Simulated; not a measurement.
NaBe31S32: results and run times by method

The system is a supercell of composition NaBe31S32 with a charge of +1 per cell. A run at the HSE06 level (64 atoms, 1×1×1 shifted k mesh) took 17 s, on one NVIDIA GB200 GPU and 8 threads of an Arm Neoverse V2.

Cell: 64 atoms, edges of 9.676 Å, angles of 90°, 14.15 Å³ per atom. Single point with forces, populations and analysis of states, run with an electronic-structure code. Settings: plane waves to 420 eV with PAW; a 1×1×1 shifted k mesh; spin-polarised; symmetry off. HSE06 took 17 s on one NVIDIA GB200 GPU and 8 threads of an Arm Neoverse V2. Result: largest force 0.120 eV/Å.

At one k point in this cell, the results of HSE06 may be off.

Starting cell: 64 atoms, edges of 9.676 Å, angles of 90°, 14.15 Å³ per atom. Its atoms' positions may differ from those above. Relaxation of the atoms, computed with an electronic-structure code. Further output: populations. Settings: plane waves to 420 eV with PAW; a 1×1×1 shifted k mesh; spin-polarised; symmetry off. PBEsol took 4.7 s on one NVIDIA GB200 GPU and 8 threads of an Arm Neoverse V2. Result: gap 0.23 eV, net moment 2.00 μB.

The HSE06 run was launched with:
    dft run in.yaml --threads 8 --pin off --max-ram 118750MiB --runs-dir r --events-out ev --progress --plain --backend cuda --devices 0, --max-vram 170GiB

Each time is the wall time of a single run on a shared host, where other jobs can slow it. Other jobs may have used the GPU too. The times of the program are those of a development build of December 2026. With spin, its times can include a search for a lower state. Gaps lie between the cell's highest filled and lowest empty level on the k mesh. Results belong to these settings; their convergence is not shown here.
